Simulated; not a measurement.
# BH3O at 2 levels of theory: results, times and hardware

BH3O has 5 atoms, and is taken here as neutral and with spin multiplicity 1. A geometry optimisation at the B3LYP-D4/def2-TZVP level (80 basis functions) needed 10 s, on 1 thread of an Intel Xeon 6975P-C (Granite Rapids). Every run below took under a minute.

Neighbour distances at the start: B–O 1.30 Å, O–H 0.97 Å, H–H 0.71 Å. No bond of normal length joins BHO and H2, which come within 2.40 Å. Geometry optimisation, computed with an electronic-structure code. Settings: def2-TZVP (80 functions). B3LYP-D4 took 10 s on 1 thread of an Intel Xeon 6975P-C (Granite Rapids). Result: energy −101.86275 hartree, dipole 3.14 D.

Neighbour distances at the start: B–O 1.32 Å, O–H 0.97 Å, H–H 0.71 Å. No bond of normal length joins BHO and H2, which come within 2.40 Å. Geometry optimisation, computed with an electronic-structure code. Settings: def2-TZVP (80 functions). revPBE took 32 s on 1 thread of an Arm Neoverse V1. Result: energy −101.82035 hartree, dipole 3.32 D.

The B3LYP-D4 run was launched with `dft run input.yaml --threads 1 --pin off --max-ram 2048MiB --backend cpu --events-out ev --progress --plain --runs-dir out`.

Times are wall-clock times, each measured once on a host shared with other jobs, which makes it rough. The times of the program are those of a development build of December 2026. Unless noted, its times include a search for a lower state from other starts. Results belong to these settings; their convergence is not shown here.
